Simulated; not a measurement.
# C3H9Sn at 2 levels of theory: results, times and hardware

C3H9Sn (SMILES CC[CH2][SnH2+]) has 13 atoms, and is taken here with a charge of +1 and with spin multiplicity 1. A run at the r²SCAN-D4/def2-SVP level (113 basis functions) needed 3.9 s, on 2 threads of an Intel Xeon at 2.5 GHz (Skylake/Cascade Lake). Every run below took under ten seconds.

Neighbour distances: Sn–C 2.29 Å, C–C 1.51 to 1.52 Å, Sn–H 1.77 to 1.78 Å, C–H 1.09 to 1.10 Å. Single points, run with an electronic-structure code. Each run used 2 threads of an Intel Xeon at 2.5 GHz (Skylake/Cascade Lake).

| Method | Basis | Energy (hartree) | Wall time | Notes |
| --- | --- | --- | --- | --- |
| r²SCAN-D4 | def2-SVP (113 functions) | −333.62440 | 3.9 s | no search from other starts; core potential |
| HF | STO-3G (51 functions) | −6080.56579 | 1.5 s |  |

No cost ratio is given, since the runs differ in settings.

The r²SCAN-D4/def2-SVP run was launched with `dft run input.yaml --threads 2 --pin off --max-ram 4350MiB --events-out events.jsonl --progress --plain --runs-dir runs`.

Times are wall-clock times, each measured once on a shared host, where other jobs can slow it. The times of the program are those of a development build of December 2026. Unless noted, its times include a search for a lower state from other starts. Results belong to these settings; their convergence is not shown here.
